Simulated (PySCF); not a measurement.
# Timings for C5H11Al: ωB97X-D and PBE0

C5H11Al (SMILES C[C]1([AlH2])CCC1) has 17 atoms, and is taken here as neutral and with spin multiplicity 1. An NMR calculation at the PBE0/pcSseg-1 level (164 basis functions) took 49 s in PySCF, on 1 thread of an Intel Xeon at 2.7 GHz. Every run below took under a minute.

Neighbour distances: Al–C 1.98 Å, C–C 1.52 to 1.55 Å, Al–H 1.60 Å, C–H 1.10 to 1.11 Å. NMR calculations, computed with PySCF 2.14.0 (with in-house routines). Settings: pcSseg-1 (164 functions); density fitting. Each one ran with 1 thread of an Intel Xeon at 2.7 GHz.
- PBE0 (continuum solvent, water): 49 s; mean C shielding 155.4 ppm, mean H shielding 29.08 ppm, HOMO–LUMO gap 5.90 eV
- ωB97X-D: 39 s; mean C shielding 156.0 ppm, mean H shielding 29.18 ppm, HOMO–LUMO gap 9.13 eV

No ratio is drawn from the two times, since the runs differ in settings.

Each time is the wall time of a single run on a host shared with other jobs, which makes it rough. The results hold for the settings shown, and need not be converged.
